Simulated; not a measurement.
# Si2H4O3 at 4 levels of theory: results, times and hardware

Si2H4O3 (SMILES O=[SiH]O[SiH2]O) has 9 atoms, and is taken here as neutral and with spin multiplicity 1. A run at the CCSD(T)/def2-SVP level (98 basis functions) needed 22 s, on 2 threads of an AMD EPYC (Zen 3).

Neighbour distances: Si–O 1.54 to 1.71 Å, Si–H 1.47 to 1.49 Å, O–H 0.98 Å. Single points, computed with an electronic-structure code. Each one ran with 2 threads of an AMD EPYC (Zen 3).
- PBE0 (def2-TZVPD, 242 functions; also forces): 24 s; energy −806.85066 hartree, HOMO–LUMO gap 7.16 eV, dipole 3.35 D
- MP2 (def2-TZVPP, 233 functions; 13 frozen orbitals): 23 s; energy −806.01801 hartree, correlation energy −0.94996 hartree
- CCSD(T) (def2-SVP, 98 functions; 13 frozen orbitals): 22 s; energy −805.34413 hartree, correlation energy −0.79447 hartree

No ratio to PBE0/def2-TZVPD is drawn for MP2/def2-TZVPP or CCSD(T)/def2-SVP, since the runs differ in settings.

Another geometry was used too. Neighbour distances: Si–O 1.50 to 1.62 Å, Si–H 1.44 to 1.46 Å, O–H 0.95 Å. Single point, run with an electronic-structure code. Settings: def2-SVP (98 functions); no search from other starts. r²SCAN-D4 took 4.5 s on 2 threads of an AMD EPYC (Zen 3). Result: energy −806.65722 hartree.

The CCSD(T)/def2-SVP run was launched with `dft run input.yaml --threads 2 --pin off --max-ram 4350MiB --events-out events.jsonl --progress --plain --runs-dir runs`.

Times are wall-clock times, each measured once on a host shared with other jobs, which makes it rough. The times of the program are those of a development build of December 2026. Unless noted, its times include a search for a lower state from other starts. Results belong to these settings; their convergence is not shown here.
